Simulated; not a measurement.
# CdAl35N35 at 3 levels of theory: results, times and hardware

The system is a supercell of composition CdAl35N35 with a charge of +2 per cell. A run at the HSE06 level (71 atoms, 1×1×1 shifted k mesh) finished in 79 s, on 8 threads of an Intel Xeon Platinum 8259CL (Cascade Lake), building on an earlier run. Every run below took under five minutes.

Cell: 71 atoms, edges of 9.389, 9.389 and 10.035 Å, angles of 90°, 90° and 120°, 10.79 Å³ per atom. Single points with forces, computed with an electronic-structure code. Settings: a 1×1×1 shifted k mesh; no spin polarisation. Hardware for each run: 8 threads of an Intel Xeon Platinum 8259CL (Cascade Lake).
- PBE (plane waves to 420 eV with PAW (an earlier set); started from an earlier run): 3.7 s; gap 1.43 eV, largest force 0.008 eV/Å
- r²SCAN (plane waves to 500 eV with PAW (an earlier set)): 11 s; gap 1.67 eV, largest force 0.184 eV/Å
- HSE06 (plane waves to 420 eV with PAW (an earlier set); started from an earlier run; also populations and analysis of states): 79 s; gap 2.33 eV, largest force 0.404 eV/Å

No ratio to PBE is drawn for r²SCAN or HSE06, since the runs differ in settings. The gap is 0.90 eV wider with HSE06 than with PBE.

The HSE06 run was launched with `dft run input.yaml --threads 8 --pin off --max-ram 19783MiB --backend cpu --events-out ev --progress --plain --runs-dir out`.

Times are wall-clock times, each measured once on a shared host, where other jobs can slow it. The program was a development build of December 2026, and later builds may differ in speed. Gaps lie between the cell's highest filled and lowest empty level on the k mesh. The 1×1×1 mesh is coarse, and a denser one would cost more. The results hold for the settings shown, and need not be converged.
